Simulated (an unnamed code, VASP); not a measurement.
# Pt: results and run times by method

The system is a crystal of composition Pt. A relaxation of cell and atoms at the r²SCAN level (2 atoms, 8×8×4 k mesh) needed 17 min in VASP, with 1 MPI rank on an Intel Xeon Platinum 8259CL (Cascade Lake).

Starting cell: 2 atoms, space group Cmcm, edges of 2.919, 2.919 and 4.857 Å, angles of 90°, 90° and 121.8°, 17.59 Å³ per atom. Relaxation of cell and atoms, run with VASP 6.6.1. Settings: plane waves to 600 eV with PAW (Pt); an 8×8×4 k mesh; no spin polarisation. r²SCAN took 17 min with 1 MPI rank on an Intel Xeon Platinum 8259CL (Cascade Lake). Result: relaxed volume 15.46 Å³/atom, no gap.

The time of r²SCAN includes a first step with PBE, which took 28 s.

Starting cell: 2 atoms, space group Cmcm, edges of 2.943, 2.943 and 4.892 Å, angles of 90°, 90° and 121.7°, 18.02 Å³ per atom. Relaxation of cell and atoms, computed with the unnamed code. Settings: plane waves to 420 eV with PAW; an 8×8×4 k mesh; no spin polarisation; PBE. Result: relaxed volume 15.76 Å³/atom, no gap.

Each step of the r²SCAN run was launched with `mpirun -np 1 vasp_std > vasp.out`.

Times are wall-clock times, each measured once on a shared host, where other jobs can slow it. The results hold for the settings shown, and need not be converged.
